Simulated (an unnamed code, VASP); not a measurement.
# Timings for Cd4Zn6Se6S4: HSE06 and more

The system is an interface cell of composition Cd4Zn6Se6S4. A run at the HSE06 level (20 atoms, 4×4×1 k mesh) finished in 33 s in the unnamed code, on one NVIDIA GB300 GPU and 8 threads of an Arm Neoverse V2.

Cell: 20 atoms, edges of 4.119, 4.119 and 27.826 Å, angles of 90°. Single points with forces, populations and analysis of states, run with the unnamed code. Settings: a 4×4×1 k mesh; no spin polarisation. Hardware for each run: one NVIDIA GB300 GPU and 8 threads of an Arm Neoverse V2.
- r²SCAN (plane waves to 500 eV with PAW): 4.1 s; gap 1.55 eV, largest force 0.059 eV/Å
- HSE06 (plane waves to 420 eV with PAW): 33 s; gap 2.09 eV, largest force 0.049 eV/Å

No cost ratio is given, since the runs differ in settings.

Another structure of this composition: 20 atoms, edges of 3.983, 3.983 and 29.079 Å, angles of 90°. Single points with forces and stress, computed with VASP 6.6.1. Settings: no spin polarisation. Hardware for each run: 1 MPI rank on an Intel Xeon.
- PBEsol (plane waves to 400 eV with PAW (Cd, S, Se, Zn); 6×6×1 mesh): gap 0.92 eV, largest force 0.029 eV/Å
- r²SCAN (plane waves to 440 eV with PAW (Cd, S, Se, Zn); 4×4×1 mesh): gap 1.50 eV, largest force 0.092 eV/Å

The HSE06 run was launched with `dft run in.yaml --threads 8 --pin off --max-ram 76000MiB --runs-dir r --events-out ev --progress --plain --backend cuda --devices 0,`.

Times are wall-clock times, each measured once on a host shared with other jobs, which makes it rough. Other jobs may have used the GPU too. The unnamed code was a development build of December 2026, and later builds may differ in speed. Gaps lie between the cell's highest filled and lowest empty level on the k mesh. The results hold for the settings shown, and need not be converged.
